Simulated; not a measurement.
# Timings for C4H10Si: r²SCANh and RPA@HF

C4H10Si has 15 atoms, and is taken here with a charge of +1 and with spin multiplicity 2. A run at the RPA@HF/cc-pVTZ level (294 basis functions) took 10 s, on 4 threads of an Arm Neoverse V2. Every run below took under a minute.

Neighbour distances: Si–C 1.89 Å, C–C 1.33 to 1.50 Å, Si–H 1.49 Å, C–H 1.08 to 1.10 Å. Single point, computed with an electronic-structure code. Settings: cc-pVTZ (294 functions); unrestricted. RPA@HF (9 frozen orbitals) took 10 s on 4 threads of an Arm Neoverse V2. Result: energy −446.95893 hartree, correlation energy −0.96766 hartree.

Another geometry was used too. Neighbour distances: Si–C 1.99 Å, C–C 1.21 to 1.52 Å, Si–H 1.35 to 1.50 Å, C–H 1.02 to 1.28 Å. The geometry need not be a minimum. Single point with forces, run with an electronic-structure code. Settings: aug-pcseg-2 (464 functions); unrestricted. r²SCANh-D3(BJ)-ATM took 40 s on 4 threads of an Arm Neoverse V2. Result: energy −447.37216 hartree.

The RPA@HF/cc-pVTZ run was launched with `dft run in.yaml --threads 4 --pin off --events-out ev --progress --plain --max-ram 10444MiB`.

Times are wall-clock times, each measured once on a host shared with other jobs, which makes it rough. The program was a development build of December 2026, and later builds may differ in speed. Unless noted, its times include a search for a lower state from other starts. Results belong to these settings; their convergence is not shown here.
